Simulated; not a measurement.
What BLYP and CCSD(T) cost for C3H5ClO

C3H5ClO (SMILES C=C(O)CCl) has 10 atoms, and is taken here as neutral and with spin multiplicity 1. A run at the CCSD(T)/def2-TZVPP level (236 basis functions) needed 1.7 min, on 4 threads of a virtual AMD Turin. Every run below took under five minutes.

Neighbour distances include: C–Cl 1.79 Å, C–O 1.35 Å, C–C 1.33 to 1.49 Å, O–H 0.96 Å. Single points, run with an electronic-structure code. Each run used 4 threads of a virtual AMD Turin.

Method      Basis                       Energy (hartree)  Correlation energy (hartree)  HOMO–LUMO gap (eV)  Dipole (D)  Wall time  Notes
BLYP-D4     def2-TZVPP (236 functions)  −652.76737        –                             4.68                –           1.8 s
revPBE-D4   def2-TZVPP (236 functions)  −652.70510        –                             4.72                –           1.8 s
B97M-V      def2-TZVPP (236 functions)  −652.68261        –                             5.25                –           4.8 s
r²SCAN-D4   def2-TZVPP (236 functions)  −652.68495        –                             5.13                2.43        3.1 s      also forces
HSE06-D4    def2-TZVPP (236 functions)  −652.43589        –                             6.14                –           2.9 s
PBE0-D4     def2-TZVPP (236 functions)  −652.45426        –                             6.92                –           2.6 s
r²SCAN0-D4  def2-TZVPP (236 functions)  −652.65765        –                             7.20                –           3.7 s
B2PLYP      def2-TZVPP (236 functions)  −652.53529        –                             –                   –           6.0 s      9 frozen orbitals
MP2         def2-QZVPP (448 functions)  −651.95796        −0.99181                      –                   –           22 s       9 frozen orbitals
RPA@PBE     def2-TZVPP (236 functions)  −652.37247        −1.48141                      –                   –           5.5 s      9 frozen orbitals
CCSD(T)     def2-TZVPP (236 functions)  −651.94678        −1.00215                      –                   –           1.7 min    9 frozen orbitals

At the same numerical settings on the same kind of machine, B2PLYP/def2-TZVPP took about 3.4 times as long as BLYP-D4/def2-TZVPP, RPA@PBE/def2-TZVPP about 3.1 times and CCSD(T)/def2-TZVPP about 57 times. No ratio to BLYP-D4/def2-TZVPP is drawn for r²SCAN-D4/def2-TZVPP or MP2/def2-QZVPP, since the runs differ in settings.

Each time is the wall time of a single run on a shared host, where other jobs can slow it. The program was a development build of December 2026, and later builds may differ in speed. Unless noted, its times include a search for a lower state from other starts. The results hold for the settings shown, and need not be converged.
